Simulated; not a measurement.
# What PBE and r²SCAN cost for Y3Tl

The system is a crystal of composition Y3Tl. A run at the r²SCAN level (4 atoms, 7×7×7 k mesh) needed 49 s, on 1 thread of an Intel Xeon Platinum 8375C (Ice Lake), building on an earlier run.

Starting cell: 4 atoms, space group Pm-3m, edges of 4.870 Å, angles of 90°, 28.87 Å³ per atom. Relaxation of cell and atoms, run with an electronic-structure code. Settings: plane waves to 420 eV with PAW; a 10×10×10 k mesh; no spin polarisation. PBE took 27 s on 1 thread of an Intel Xeon Platinum 8488C (Sapphire Rapids). Result: relaxed volume 28.92 Å³/atom, no gap.

Another cell: 4 atoms, space group Pm-3m, edges of 4.904 Å, angles of 90°, 29.49 Å³ per atom. Single point with forces, stress, bands on a path, DOS, Bader charges, populations and fields on a grid, run with an electronic-structure code. Settings: plane waves to 500 eV with PAW; a 7×7×7 k mesh; no spin polarisation; started from an earlier run. r²SCAN took 49 s on 1 thread of an Intel Xeon Platinum 8375C (Ice Lake). Result: no gap, pressure −1.2 GPa.

The r²SCAN run was launched with `dft run input.yaml --threads 1 --pin off --max-ram 2560MiB --backend cpu --events-out ev --progress --plain --runs-dir out`.

Each time is the wall time of a single run on a host shared with other jobs, which makes it rough. The times of the program are those of a development build of December 2026. The results hold for the settings shown, and need not be converged.
